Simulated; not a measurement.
# What PBEsol and r²SCAN cost for Ba8Ti8AsO23

The system is a supercell of composition Ba8Ti8AsO23. A run at the r²SCAN level (40 atoms, 1×1×1 shifted k mesh) needed 4.4 s, on one NVIDIA GB200 GPU and 8 threads of an Arm Neoverse V2.

Cell: 40 atoms, edges of 7.940 Å, angles of 90°, 12.52 Å³ per atom. Single point with forces, populations and analysis of states, run with an electronic-structure code. Settings: plane waves to 500 eV with PAW; a 1×1×1 shifted k mesh; spin-polarised; symmetry off. r²SCAN took 4.4 s on one NVIDIA GB200 GPU and 8 threads of an Arm Neoverse V2. Result: gap 0.60 eV, largest force 0.131 eV/Å, net moment 1.00 μB.

Starting cell: 40 atoms, edges of 7.940 Å, angles of 90°, 12.52 Å³ per atom. Its atoms' positions may differ from those above. Relaxation of the atoms, computed with an electronic-structure code. Further output: populations. Settings: plane waves to 420 eV with PAW; a 1×1×1 shifted k mesh; spin-polarised; symmetry off. PBEsol took 8.3 s on one NVIDIA GB200 GPU and 8 threads of an Arm Neoverse V2. Result: gap 0.25 eV, net moment 1.00 μB.

The r²SCAN run was launched with `dft run in.yaml --threads 8 --pin off --max-ram 118750MiB --runs-dir r --events-out ev --progress --plain --backend cuda --devices 0, --max-vram 170GiB`.

Each time is the wall time of a single run on a shared host, where other jobs can slow it. Other jobs may have used the GPU too. The times of the program are those of a development build of December 2026. With spin, its times can include a search for a lower state. Gaps lie between the cell's highest filled and lowest empty level on the k mesh. The 1×1×1 mesh is coarse, and a denser one would cost more. Results belong to these settings; their convergence is not shown here.
